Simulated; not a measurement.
# NaMgH: results and run times by method

NaMgH has 3 atoms, and is taken here as neutral and with spin multiplicity 3, which need not be its ground state. A run at the full CI/cc-pVTZ level (82 basis functions) took 51 s, on 1 thread of an Arm Neoverse V1. Every run below took under a minute.

Neighbour distances: Na–Mg 3.02 Å, Mg–H 1.75 Å. Single points, run with an electronic-structure code. Each one ran with 1 thread of an Arm Neoverse V1.

| Method | Basis | Energy (hartree) | Correlation energy (hartree) | Dipole (D) | Wall time | Notes |
| --- | --- | --- | --- | --- | --- | --- |
| PBE | cc-pVTZ (82 functions) | −362.64836 | – | – | 13 s | unrestricted |
| B97M-V | cc-pVTZ (82 functions) | −362.81006 | – | – | 54 s | unrestricted |
| r²SCAN | cc-pVTZ (82 functions) | −362.83277 | – | 2.20 | 28 s | unrestricted; also forces |
| HF | cc-pVTZ (82 functions) | −361.98807 | – | – | 2.6 s | unrestricted |
| B3LYP | cc-pVTZ (82 functions) | −362.92746 | – | – | 18 s | unrestricted |
| PBE0 | cc-pVTZ (82 functions) | −362.68157 | – | 1.49 | 13 s | unrestricted; also forces |
| ωB97X-V | cc-pVTZ (82 functions) | −362.80827 | – | – | 33 s | unrestricted |
| B2PLYP | cc-pVTZ (82 functions) | −362.65088 | – | – | 16 s | 10 frozen orbitals; unrestricted |
| RPA@PBE | cc-pVTZ (82 functions) | −362.09627 | −0.12689 | – | 22 s | 10 frozen orbitals; unrestricted |
| SC-NEVPT2(6,6) | def2-mTZVP (31 functions) | −362.13207 | – | – | 3.3 s | frozen core; restricted open-shell; density fitting; also forces |
| CCSD(T) | def2-SVP (38 functions) | −361.88027 | −0.03940 | – | 1.1 s | 10 frozen orbitals; restricted open-shell; also forces |
| CCSDT | 6-31G* (40 functions) | −361.98347 | −0.03349 | – | 1.5 s | 10 frozen orbitals; restricted open-shell; no search from other starts |
| CCSDT(Q) | 6-31++G** (52 functions) | −361.98955 | −0.03851 | – | 13 s | 10 frozen orbitals; restricted open-shell |
| full CI | cc-pVTZ (82 functions) | −362.03438 | – | – | 51 s | 10 frozen orbitals; restricted open-shell |

No ratio to PBE/cc-pVTZ is drawn for the higher levels, because of different settings or searches for a lower state. The T1 diagnostic reaches 0.050, so coupled cluster is less dependable here than usual.

The full CI/cc-pVTZ run was launched with `dft run in.yaml --threads 1 --pin off --events-out ev --progress --plain --max-ram 2393MiB`.

Each time is the wall time of a single run on a host shared with other jobs, which makes it rough. The program was a development build of December 2026, and later builds may differ in speed. Unless noted, its times include a search for a lower state from other starts. The results hold for the settings shown, and need not be converged.
